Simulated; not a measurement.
C2H2FS: results and run times by method

C2H2FS (SMILES C1=C[S+]=1.F) has 6 atoms, and is taken here with a charge of +1 and with spin multiplicity 1. A run at the r²SCAN-D4/def2-SVP level (70 basis functions) took 3.3 s, on 1 thread of an AMD EPYC (Zen 3). Every run below took under ten seconds.

Neighbour distances: C–S 1.66 to 1.73 Å, C–C 1.38 Å, F–H 0.94 Å, C–H 1.07 Å. No bond of normal length joins C2HS and HF, which come within 2.34 Å. Single points, computed with an electronic-structure code. Each one ran with 1 thread of an AMD EPYC (Zen 3).

Method     Basis                    Energy (hartree)  Wall time  Notes
r²SCAN-D4  def2-SVP (70 functions)  −574.57902        3.3 s      no search from other starts
HF         STO-3G (26 functions)    −566.71746        0.41 s

No cost ratio is given, since the runs differ in settings.

The r²SCAN-D4/def2-SVP run was launched with:
    dft run input.yaml --threads 1 --pin off --max-ram 2610MiB --events-out events.jsonl --progress --plain --runs-dir runs

Each time is the wall time of a single run on a host shared with other jobs, which makes it rough. The times of the program are those of a development build of December 2026. Unless noted, its times include a search for a lower state from other starts. The results hold for the settings shown, and need not be converged.
